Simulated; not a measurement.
# Si3H2 at 2 levels of theory: results, times and hardware

Si3H2 (SMILES [Si]=[Si]=[SiH2]) has 5 atoms, and is taken here as neutral and with spin multiplicity 1. A run at the r²SCAN-D4/def2-SVP level (64 basis functions) took 0.86 s, on 1 thread of an Intel Xeon 6975P-C (Granite Rapids). Every run below took under ten seconds.

Neighbour distances: Si–Si 2.15 to 2.19 Å, Si–H 1.48 to 1.49 Å. Single points, run with an electronic-structure code. Each run used 1 thread of an Intel Xeon 6975P-C (Granite Rapids).

| Method | Basis | Energy (hartree) | HOMO–LUMO gap (eV) | Wall time | Notes |
| --- | --- | --- | --- | --- | --- |
| r²SCAN-D4 | def2-SVP (64 functions) | −869.18716 | 0.88 | 0.86 s | no search from other starts |
| HF | STO-3G (29 functions) | −857.69140 | – | 0.12 s |  |

No cost ratio is given, since the runs differ in settings.

The r²SCAN-D4/def2-SVP run was launched with `dft run input.yaml --threads 1 --pin off --max-ram 2610MiB --events-out events.jsonl --progress --plain --runs-dir runs`.

Times are wall-clock times, each measured once on a host shared with other jobs, which makes it rough. The program was a development build of December 2026, and later builds may differ in speed. Unless noted, its times include a search for a lower state from other starts. Results belong to these settings; their convergence is not shown here.
